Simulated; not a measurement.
# What r²SCAN and CCSD(T) cost for C4H4BN3

C4H4BN3 (SMILES Bc1[nH]ncc1C#N) has 12 atoms, and is taken here as neutral and with spin multiplicity 1. A run at the CCSD(T)/def2-SVP level (132 basis functions) finished in 23 s, on 2 threads of an Intel Xeon Platinum 8375C (Ice Lake). Every run below took under a minute.

Neighbour distances include: N–N 1.31 Å, C–N 1.16 to 1.36 Å, C–C 1.41 to 1.42 Å, B–C 1.53 Å. Single points, computed with an electronic-structure code. Each run used 2 threads of an Intel Xeon Platinum 8375C (Ice Lake).
- MP2 (def2-TZVPP, 304 functions; 8 frozen orbitals): 11 s; energy −343.21551 hartree, correlation energy −1.30212 hartree
- CCSD(T) (def2-SVP, 132 functions; 8 frozen orbitals): 23 s; energy −342.67606 hartree, correlation energy −1.14955 hartree

No cost ratio is given, since the runs differ in settings.

Another geometry was used too. Neighbour distances include: N–N 1.32 Å, C–N 1.15 to 1.36 Å, C–C 1.40 to 1.41 Å, B–C 1.53 Å. Single point, computed with an electronic-structure code. Settings: def2-SVP (132 functions); no search from other starts. r²SCAN-D4 took 2.0 s on 2 threads of an Intel Xeon Platinum 8375C (Ice Lake). Result: energy −343.43707 hartree, HOMO–LUMO gap 3.77 eV.

The CCSD(T)/def2-SVP run was launched with `dft run input.yaml --threads 2 --pin off --max-ram 5220MiB --events-out events.jsonl --progress --plain --runs-dir runs`.

Times are wall-clock times, each measured once on a host shared with other jobs, which makes it rough. The times of the program are those of a development build of December 2026. Unless noted, its times include a search for a lower state from other starts. The results hold for the settings shown, and need not be converged.
